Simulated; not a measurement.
# BSiNH4OF2: results and run times by method

BSiNH4OF2 (SMILES NB(O)[SiH](F)F) has 10 atoms, and is taken here as neutral and with spin multiplicity 1. A run at the CCSD(T)/def2-TZVPP level (253 basis functions) finished in 59 s, on 4 threads of an Intel Xeon 6975P-C (Granite Rapids). Every run below took under a minute.

Neighbour distances include: Si–F 1.60 Å, B–Si 2.02 Å, B–O 1.37 Å, B–N 1.40 Å. Single points, run with an electronic-structure code. Each run used 4 threads of an Intel Xeon 6975P-C (Granite Rapids).

| Method | Basis | Energy (hartree) | Correlation energy (hartree) | HOMO–LUMO gap (eV) | Dipole (D) | Wall time | Notes |
| --- | --- | --- | --- | --- | --- | --- | --- |
| BLYP-D4 | def2-TZVPP (253 functions) | −646.76581 | – | 5.68 | – | 1.4 s |  |
| revPBE-D4 | def2-TZVPP (253 functions) | −646.64102 | – | 5.66 | – | 1.2 s |  |
| B97M-V | def2-TZVPP (253 functions) | −646.63964 | – | 6.16 | – | 4.4 s |  |
| r²SCAN-D4 | def2-TZVPP (253 functions) | −646.61955 | – | 6.17 | 4.91 | 2.6 s | also forces |
| HSE06-D4 | def2-TZVPP (253 functions) | −646.29927 | – | 7.10 | – | 2.3 s |  |
| PBE0-D4 | def2-TZVPP (253 functions) | −646.32204 | – | 7.89 | – | 2.0 s |  |
| r²SCAN0-D4 | def2-TZVPP (253 functions) | −646.57012 | – | 8.24 | – | 2.9 s |  |
| B2PLYP | def2-TZVPP (253 functions) | −646.47360 | – | – | – | 3.5 s | 10 frozen orbitals |
| MP2 | def2-QZVPP (475 functions) | −645.83072 | −1.26060 | – | – | 15 s | 10 frozen orbitals |
| RPA@PBE | def2-TZVPP (253 functions) | −646.27277 | −1.80345 | – | – | 3.3 s | 10 frozen orbitals |
| CCSD(T) | def2-TZVPP (253 functions) | −645.76748 | −1.22406 | – | – | 59 s | 10 frozen orbitals |

On like hardware and at like settings, B2PLYP/def2-TZVPP took about 2.4 times as long as BLYP-D4/def2-TZVPP, RPA@PBE/def2-TZVPP about 2.2 times and CCSD(T)/def2-TZVPP about 40 times. No ratio to BLYP-D4/def2-TZVPP is drawn for r²SCAN-D4/def2-TZVPP or MP2/def2-QZVPP, since the runs differ in settings.

The CCSD(T)/def2-TZVPP run was launched with `dft run in.yaml --threads 4 --pin off --events-out ev --progress --plain --max-ram 10444MiB`.

Each time is the wall time of a single run on a host shared with other jobs, which makes it rough. The program was a development build of December 2026, and later builds may differ in speed. Unless noted, its times include a search for a lower state from other starts. Results belong to these settings; their convergence is not shown here.
